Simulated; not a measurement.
# C2H3OS: results and run times by method

C2H3OS has 7 atoms, and is taken here with a charge of −1 and with spin multiplicity 1. A run at the CCSD(T)/def2-TZVPPD level (216 basis functions) finished in 75 s, on 2 threads of an Arm Neoverse V2.

Neighbour distances: C–O 1.24 Å, C–C 1.22 Å, S–H 1.34 to 1.48 Å, C–H 1.06 Å. No bond of normal length joins C2HO and H2S, which come within 1.44 Å. Single points, run with an electronic-structure code. Settings: def2-TZVPPD (216 functions). Each one ran with 2 threads of an Arm Neoverse V2.

| Method | Energy (hartree) | Correlation energy (hartree) | HOMO–LUMO gap (eV) | Wall time | Notes |
| --- | --- | --- | --- | --- | --- |
| PBE-D4 | −551.15476 | – | – | 2.2 s |  |
| r²SCAN-D4 | −551.38472 | – | – | 4.1 s |  |
| B3LYP-D4 | −551.52773 | – | – | 3.0 s |  |
| PBE0-D4 | −551.18034 | – | 4.76 | 2.9 s |  |
| ωB97M-V | −551.41315 | – | – | 10 s |  |
| CCSD(T) | −550.71969 | −0.81933 | – | 75 s | 8 frozen orbitals |

With matching settings and hardware, r²SCAN-D4 took about 1.8 times as long as PBE-D4, ωB97M-V about 4.4 times and CCSD(T) about 33 times.

The CCSD(T) run was launched with `dft run in.yaml --threads 2 --pin off --events-out ev --progress --plain --max-ram 4352MiB`.

Each time is the wall time of a single run on a shared host, where other jobs can slow it. The program was a development build of December 2026, and later builds may differ in speed. Unless noted, its times include a search for a lower state from other starts. The results hold for the settings shown, and need not be converged.
